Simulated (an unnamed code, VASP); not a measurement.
# S: results and run times by method

The system is a crystal of composition S. A run at the HSE06 level (8 atoms, 1×1×1 k mesh) finished in 3.5 s in the unnamed code, on one NVIDIA GB300 GPU and 8 threads of an Arm Neoverse V2.

Cell: 8 atoms, space group P4mm, edges of 14.000, 14.000 and 11.000 Å, angles of 90°, 269.50 Å³ per atom. Single points with forces and populations, computed with the unnamed code. Settings: a 1×1×1 k mesh; no spin polarisation.

| Method | Basis | Gap (eV) | Largest force (eV/Å) | Wall time | Hardware |
| --- | --- | --- | --- | --- | --- |
| PBE | PAW, 420 eV | 3.35 | 0.259 | 3.2 s | 2 threads, AMD EPYC 7R13 (Zen 3) |
| r²SCAN | PAW, 500 eV | 3.69 | 0.014 | 3.1 s | 1 × NVIDIA GB300 + 8 threads, Arm Neoverse V2 |
| HSE06 | PAW, 420 eV | 4.51 | 0.171 | 3.5 s | 1 × NVIDIA GB300 + 8 threads, Arm Neoverse V2 |
| PBE0 | PAW, 420 eV | 5.27 | 0.192 | 5.9 s | 1 × NVIDIA H100 + 2 threads, AMD EPYC 7R13 (Zen 3) |

No ratio to PBE is drawn for r²SCAN, HSE06 or PBE0, since the runs differ in hardware or settings. The gap is 1.16 eV wider with HSE06 than with PBE.

The cell is the same as above. Single points with forces and stress, computed with VASP 6.6.1. Settings: plane waves to 520 eV with PAW (S); a 1×1×1 k mesh; no spin polarisation. Hardware for each run: 1 MPI rank on an AMD EPYC 7R13 (Zen 3).

| Method | Largest force (eV/Å) | Notes |
| --- | --- | --- |
| PBEsol | 0.081 |  |
| r²SCAN | 0.127 |  |
| HSE06 | 0.349 | PRECFOCK = Fast |

r²SCAN and HSE06 include a first step with PBE.

Each step of the HSE06 (VASP) run was launched with `mpirun -np 1 vasp_gam > vasp.out`.

Times are wall-clock times, each measured once on a host shared with other jobs, which makes it rough. Other jobs may have used the GPU too. The unnamed code was a development build of December 2026, and later builds may differ in speed. Gaps are read on the k mesh, which can miss the band edges. The results hold for the settings shown, and need not be converged.
